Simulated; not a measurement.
# Timings for B27N26: PBE, HSE06 and more

The system is a supercell of composition B27N26. A run at the HSE06 level (53 atoms, 1×1×1 shifted k mesh) took 54 s, on 8 threads of an Arm Neoverse V2. Every run below took under a minute.

Cell: 53 atoms, edges of 7.688 Å, angles of 60°, 6.06 Å³ per atom. Single points with forces, run with an electronic-structure code. Settings: spin-polarised; total moment held. Hardware for each run: 8 threads of an Arm Neoverse V2.
- PBE (plane waves to 420 eV with PAW (an earlier set); 2×2×2 shifted mesh): 13 s; gap 0.20 eV, largest force 0.442 eV/Å, net moment 1.00 μB
- r²SCAN (plane waves to 500 eV with PAW (an earlier set); 1×1×1 shifted mesh): 9.3 s; gap 1.33 eV, largest force 0.146 eV/Å, net moment 1.00 μB
- HSE06 (plane waves to 420 eV with PAW (an earlier set); 1×1×1 shifted mesh): 54 s; gap 2.00 eV, largest force 0.132 eV/Å, net moment 1.00 μB

No ratio to PBE is drawn for r²SCAN or HSE06, since the runs differ in settings.

The HSE06 run was launched with `dft run input.yaml --threads 8 --pin off --max-ram 18841MiB --backend cpu --events-out ev --progress --plain --runs-dir out`.

Each time is the wall time of a single run on a shared host, where other jobs can slow it. The program was a development build of December 2026, and later builds may differ in speed. With spin, its times can include a search for a lower state. Gaps lie between the cell's highest filled and lowest empty level on the k mesh. The 1×1×1 mesh is coarse, and a denser one would cost more. The results hold for the settings shown, and need not be converged.
